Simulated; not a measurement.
# The cost of calculations on Mo2O4

Mo2O4 has 6 atoms, and is taken here as neutral and with spin multiplicity 3, which need not be its ground state. A run at the PBE0-D4/def2-TZVPD level (240 basis functions) finished in 28 s, on 4 threads of an Arm Neoverse V2. Every run below took under a minute.

Neighbour distances: Mo–Mo 2.75 Å, Mo–O 1.71 to 2.00 Å. Single points, computed with an electronic-structure code. Settings: def2-TZVPD (240 functions); unrestricted; no search from other starts; core potential. Each one ran with 4 threads of an Arm Neoverse V2.
- PBE-D4 (started from an earlier run): 8.0 s; energy −437.38435 hartree
- r²SCAN-D4 (started from an earlier run): 18 s; energy −437.53083 hartree
- PBE0-D4: 28 s; energy −437.22171 hartree

No ratio to PBE-D4 is drawn for r²SCAN-D4 or PBE0-D4, because of different settings or a start from an earlier run. ⟨S²⟩ of the unrestricted determinant reaches 2.19, against 2.00 for a pure spin state.

The PBE0-D4 run was launched with `dft run in.yaml --threads 4 --pin off --events-out ev --progress --plain --max-ram 4787MiB`.

Times are wall-clock times, each measured once on a host shared with other jobs, which makes it rough. The times of the program are those of a development build of December 2026. Results belong to these settings; their convergence is not shown here.
